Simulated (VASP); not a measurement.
# The cost of calculations on Si5H2

The system is a slab of composition Si5H2. A run at the r²SCAN level (7 atoms, 7×7×1 k mesh) finished in 8.8 min in VASP, with 1 MPI rank on an AMD EPYC 7R13 (Zen 3).

Cell: 7 atoms, edges of 3.820, 3.820 and 23.262 Å, angles of 90°. Single point with forces and stress, computed with VASP 6.6.1. Settings: plane waves to 520 eV with PAW (H, Si); an 8×8×1 k mesh; no spin polarisation. LDA took 1.9 min with 1 MPI rank on an Intel Xeon 6975P-C (Granite Rapids). Result: no gap, largest force 0.411 eV/Å.

Another structure of this composition: 7 atoms, edges of 3.850, 3.850 and 23.305 Å, angles of 90°. Single point with forces and stress, run with VASP 6.6.1. Settings: plane waves to 440 eV with PAW (H, Si); a 7×7×1 k mesh; no spin polarisation. r²SCAN took 8.8 min with 1 MPI rank on an AMD EPYC 7R13 (Zen 3). Result: no gap, largest force 0.624 eV/Å.

The forces show that the atoms are well away from equilibrium. The time of r²SCAN includes a first step with PBE, which took 2.2 min. A busy host probably lengthened the run of r²SCAN.

Each step of the r²SCAN run was launched with `mpirun -np 1 vasp_std > vasp.out`.

Times are wall-clock times, each measured once on a shared host, where other jobs can slow it. Results belong to these settings; their convergence is not shown here.
